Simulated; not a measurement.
# C2H8AlO2 at 2 levels of theory: results, times and hardware

C2H8AlO2 (SMILES C[O+](C)[AlH][OH]) has 13 atoms, and is taken here with a charge of +1 and with spin multiplicity 1. A run at the r²SCAN-D4/def2-SVP level (114 basis functions) took 2.3 s, on 2 threads of an Arm Neoverse V1. Every run below took under ten seconds.

Neighbour distances include: Al–O 1.62 to 1.83 Å, C–O 1.43 to 1.44 Å, Al–H 1.49 Å, O–H 0.95 Å. Single points, computed with an electronic-structure code. Hardware for each run: 2 threads of an Arm Neoverse V1.

| Method | Basis | Energy (hartree) | Wall time | Notes |
| --- | --- | --- | --- | --- |
| r²SCAN-D4 | def2-SVP (114 functions) | −473.30657 | 2.3 s | no search from other starts |
| HF | STO-3G (37 functions) | −466.10110 | 0.18 s |  |

No cost ratio is given, since the runs differ in settings.

The r²SCAN-D4/def2-SVP run was launched with `dft run input.yaml --threads 2 --pin off --max-ram 4350MiB --events-out events.jsonl --progress --plain --runs-dir runs`.

Each time is the wall time of a single run on a host shared with other jobs, which makes it rough. The program was a development build of December 2026, and later builds may differ in speed. Unless noted, its times include a search for a lower state from other starts. The results hold for the settings shown, and need not be converged.
